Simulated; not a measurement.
# Timings for C2H6N2Si: PBE, CCSD(T) and more

C2H6N2Si (SMILES CN=C1N[SiH2]1) has 11 atoms, and is taken here as neutral and with spin multiplicity 1. A run at the CCSD(T)/def2-TZVPP level (250 basis functions) needed 2.1 min, on 4 threads of an Arm Neoverse V2. Every run below took under five minutes.

Neighbour distances include: Si–N 1.72 Å, Si–C 1.82 Å, C–N 1.26 to 1.45 Å, Si–H 1.48 Å. Single points, run with an electronic-structure code. Each run used 4 threads of an Arm Neoverse V2.

| Method | Basis | Energy (hartree) | Correlation energy (hartree) | HOMO–LUMO gap (eV) | Dipole (D) | Wall time | Notes |
| --- | --- | --- | --- | --- | --- | --- | --- |
| PBE-D4 | def2-TZVPP (250 functions) | −478.47114 | – | 3.78 | 2.77 | 2.2 s | also forces |
| r²SCAN-D4 | def2-TZVPP (250 functions) | −478.71174 | – | 4.34 | 2.86 | 4.4 s | also forces |
| PBE0-D4 | def2-TZVPP (250 functions) | −478.50603 | – | 5.93 | – | 2.6 s |  |
| ωB97M-V | def2-TZVPP (250 functions) | −478.74447 | – | 9.88 | 2.94 | 9.5 s | also forces |
| ωB97X-V | def2-TZVPP (250 functions) | −478.73788 | – | 10.27 | – | 6.5 s |  |
| B2PLYP | def2-TZVPP (250 functions) | −478.56547 | – | – | – | 4.8 s | 9 frozen orbitals |
| MP2 | def2-QZVPP (478 functions) | −478.00981 | −0.91378 | – | – | 19 s | 9 frozen orbitals |
| CCSD(T) | def2-TZVPP (250 functions) | −478.00770 | −0.92964 | – | – | 2.1 min | 9 frozen orbitals |

On like hardware and at like settings, r²SCAN-D4/def2-TZVPP took about 2.0 times as long as PBE-D4/def2-TZVPP, and ωB97M-V/def2-TZVPP about 4.3 times. No ratio to PBE-D4/def2-TZVPP is drawn for the other higher levels, since the runs differ in settings.

The CCSD(T)/def2-TZVPP run was launched with `dft run in.yaml --threads 4 --pin off --events-out ev --progress --plain --max-ram 10444MiB`.

Each time is the wall time of a single run on a host shared with other jobs, which makes it rough. The program was a development build of December 2026, and later builds may differ in speed. Unless noted, its times include a search for a lower state from other starts. The results hold for the settings shown, and need not be converged.
